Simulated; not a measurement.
# The cost of calculations on C47SbH8

The system is a slab of composition C47SbH8. A run at the HSE06 level (56 atoms, 2×2×1 k mesh) finished in 6.8 min, on 7 threads of an Arm Neoverse V2. Every run below took under ten minutes.

Starting cell: 56 atoms, edges of 5.026, 5.026 and 25.273 Å, angles of 90°. Relaxation of the atoms, run with an electronic-structure code. Further output: populations. Settings: plane waves to 420 eV with PAW; a 3×3×1 k mesh; spin-polarised. PBEsol took 28 s on one NVIDIA GB200 GPU and 8 threads of an Arm Neoverse V2. Result: no gap, net moment 0.33 μB.

Another structure of this composition: 56 atoms, edges of 5.026, 5.026 and 26.272 Å, angles of 90°, 90° and 120°. Single point with forces, populations and analysis of states, computed with an electronic-structure code. Settings: plane waves to 420 eV with PAW; a 2×2×1 k mesh; spin-polarised. HSE06 took 6.8 min on 7 threads of an Arm Neoverse V2. Result: no gap, largest force 0.495 eV/Å, net moment 0.50 μB.

Each time is the wall time of a single run on a shared host, where other jobs can slow it. Other jobs may have used the GPU too. The times of the program are those of a development build of December 2026. With spin, its times can include a search for a lower state. The 2×2×1 mesh is coarse, and a denser one would cost more. Results belong to these settings; their convergence is not shown here.
